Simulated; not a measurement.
# Al47N47S: results and run times by method

The system is a supercell of composition Al47N47S. A run at the HSE06 level (95 atoms, 1×1×1 shifted k mesh) took 25 s, on one NVIDIA H100 GPU and 4 threads of an AMD EPYC 7R13 (Zen 3), building on an earlier run. Every run below took under a minute.

Cell: 95 atoms, edges of 10.842, 10.842 and 10.035 Å, angles of 90°, 90° and 120°, 10.75 Å³ per atom. Single points with forces, computed with an electronic-structure code. Settings: a 1×1×1 shifted k mesh; no spin polarisation. Each run used one NVIDIA H100 GPU and 4 threads of an AMD EPYC 7R13 (Zen 3).

| Method | Basis | Gap (eV) | Largest force (eV/Å) | Wall time | Notes |
| --- | --- | --- | --- | --- | --- |
| PBE | PAW (an earlier set), 420 eV | 0.04 | 0.021 | 7.2 s | started from an earlier run |
| r²SCAN | PAW (an earlier set), 500 eV | 0.05 | 0.170 | 4.7 s |  |
| HSE06 | PAW (an earlier set), 420 eV | 0.36 | 0.280 | 25 s | started from an earlier run; also populations and analysis of states |

No ratio to PBE is drawn for r²SCAN or HSE06, since the runs differ in settings. From PBE to HSE06 the gap goes from 0.04 to 0.36 eV.

Times are wall-clock times, each measured once on a host shared with other jobs, which makes it rough. Other jobs may have used the GPU too. The times of the program are those of a development build of December 2026. Gaps lie between the cell's highest filled and lowest empty level on the k mesh. Results belong to these settings; their convergence is not shown here.
